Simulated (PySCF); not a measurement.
# What B97-D and B3LYP cost for C5H9B

C5H9B (SMILES CC#CBCC) has 15 atoms, and is taken here as neutral and with spin multiplicity 1. An NMR calculation at the B3LYP/pcSseg-1 level (147 basis functions) needed 12 s in PySCF, on 1 thread of an Arm Neoverse V2.

Neighbour distances: C–C 1.22 to 1.52 Å, B–C 1.51 to 1.57 Å, C–H 1.10 to 1.11 Å, B–H 1.21 Å. NMR calculations, computed with PySCF 2.14.0 (with in-house routines). Settings: pcSseg-1 (147 functions); density fitting. Each run used 1 thread of an Arm Neoverse V2.

| Method | Mean C shielding (ppm) | Mean H shielding (ppm) | HOMO–LUMO gap (eV) | Wall time |
| --- | --- | --- | --- | --- |
| B97-D | 122.6 | 29.20 | 3.74 | 16 s |
| KT2 | 126.8 | 28.95 | 3.62 | 16 s |
| B3LYP | 121.5 | 29.22 | 5.31 | 12 s |
| PBE0 | 126.6 | 29.09 | 5.72 | 11 s |
| mPW1PW91 | 125.9 | 29.15 | 5.74 | 12 s |

At the same numerical settings on the same kind of machine, PBE0 took about 0.72 times as long as B97-D. A ratio under one can come from fewer iterations or a quieter host.

Each time is the wall time of a single run on a shared host, where other jobs can slow it. Results belong to these settings; their convergence is not shown here.
